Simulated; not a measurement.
# What PBE and r²SCAN cost for BeAg3

The system is a crystal of composition BeAg3. A run at the r²SCAN level (4 atoms, 12×12×4 k mesh) needed 21 s, on 1 thread of an AMD EPYC 7R43 (Zen 3). Every run below took under five minutes.

Cell: 4 atoms, space group P-6m2, edges of 2.917, 2.917 and 8.500 Å, angles of 90°, 90° and 120°, 15.66 Å³ per atom. Single points with forces and stress, computed with an electronic-structure code. Settings: a 12×12×4 k mesh; no spin polarisation. Hardware for each run: 1 thread of an AMD EPYC 7R43 (Zen 3).

| Method | Basis | Gap (eV) | Pressure (GPa) | Largest force (eV/Å) | Wall time | Notes |
| --- | --- | --- | --- | --- | --- | --- |
| PBE | PAW, 420 eV | none | 0.0 | 0.002 | 63 s | also bands on a path, DOS, Bader charges, populations and fields on a grid |
| r²SCAN | PAW, 500 eV | none | −2.3 | 0.123 | 21 s |  |

No ratio is drawn from the two times, since the runs differ in settings.

The r²SCAN run was launched with `dft run input.yaml --threads 1 --pin off --max-ram 2560MiB --backend cpu --events-out ev --progress --plain --runs-dir out`.

Times are wall-clock times, each measured once on a shared host, where other jobs can slow it. The program was a development build of December 2026, and later builds may differ in speed. The results hold for the settings shown, and need not be converged.
